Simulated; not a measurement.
# How long does r²SCAN take for C2H8Si2?

C2H8Si2 (SMILES [SiH2+][CH]C[SiH3]) has 12 atoms, and is taken here with a charge of +1 and with spin multiplicity 2. A run at the r²SCAN-D4/def2-SVP level (104 basis functions) needed 3.6 s, on 2 threads of an Arm Neoverse V1. Every run below took under ten seconds.

Neighbour distances: Si–C 1.82 to 2.02 Å, C–C 1.43 Å, Si–H 1.45 to 1.46 Å, C–H 1.09 Å. Single points, run with an electronic-structure code. Settings: unrestricted. Each run used 2 threads of an Arm Neoverse V1.

| Method | Basis | Energy (hartree) | Wall time | Notes |
| --- | --- | --- | --- | --- |
| r²SCAN-D4 | def2-SVP (104 functions) | −659.31259 | 3.6 s | no search from other starts |
| HF | STO-3G (36 functions) | −650.43212 | 0.18 s |  |

No cost ratio is given, since the runs differ in settings.

The r²SCAN-D4/def2-SVP run was launched with `dft run input.yaml --threads 2 --pin off --max-ram 4350MiB --events-out events.jsonl --progress --plain --runs-dir runs`.

Times are wall-clock times, each measured once on a host shared with other jobs, which makes it rough. The times of the program are those of a development build of December 2026. Unless noted, its times include a search for a lower state from other starts. Results belong to these settings; their convergence is not shown here.
